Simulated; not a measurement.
Nb4N4: results and run times by method

Nb4N4 has 8 atoms, and is taken here as neutral and with spin multiplicity 1. A run at the RPA@PBE/def2-TZVP level (284 basis functions) took 49 s, on 4 threads of an Arm Neoverse V2, building on an earlier run.

Neighbour distances: Nb–Nb 2.51 to 2.90 Å, Nb–N 1.82 to 2.20 Å, N–N 1.30 Å. Single points, run with an electronic-structure code. Settings: no search from other starts. Hardware for each run: 4 threads of an Arm Neoverse V2.

Method     Basis                      Energy (hartree)  Correlation energy (hartree)  HOMO–LUMO gap (eV)  Dipole (D)  Wall time  Notes
LDA        def2-TZVP (284 functions)  −445.01523        –                             –                   –           4.8 s      core potential; started from an earlier run
PBE-D4     def2-TZVP (284 functions)  −447.00355        –                             0.02                1.99        10 s       core potential; started from an earlier run; also forces
r²SCAN-D4  def2-TZVP (284 functions)  −447.10385        –                             0.14                –           17 s       core potential; started from an earlier run
HF         STO-3G (128 functions)     −15079.03312      –                             6.03                –           10 s
PBE0-D4    def2-TZVP (284 functions)  −446.77247        –                             1.19                –           24 s       core potential; started from an earlier run
B2PLYP     def2-TZVP (284 functions)  −446.58450        –                             –                   –           24 s       4 frozen orbitals; core potential; started from an earlier run
MP2        def2-TZVP (284 functions)  −445.89846        −2.72469                      –                   –           37 s       4 frozen orbitals; core potential; started from an earlier run
RPA@PBE    def2-TZVP (284 functions)  −446.52728        −3.52086                      –                   –           49 s       4 frozen orbitals; core potential; started from an earlier run

No ratio to PBE-D4/def2-TZVP is drawn for the higher levels, since the runs differ in settings.

The RPA@PBE/def2-TZVP run was launched with:
    dft run in.yaml --threads 4 --pin off --events-out ev --progress --plain --max-ram 4787MiB

Times are wall-clock times, each measured once on a shared host, where other jobs can slow it. The times of the program are those of a development build of December 2026. The results hold for the settings shown, and need not be converged.
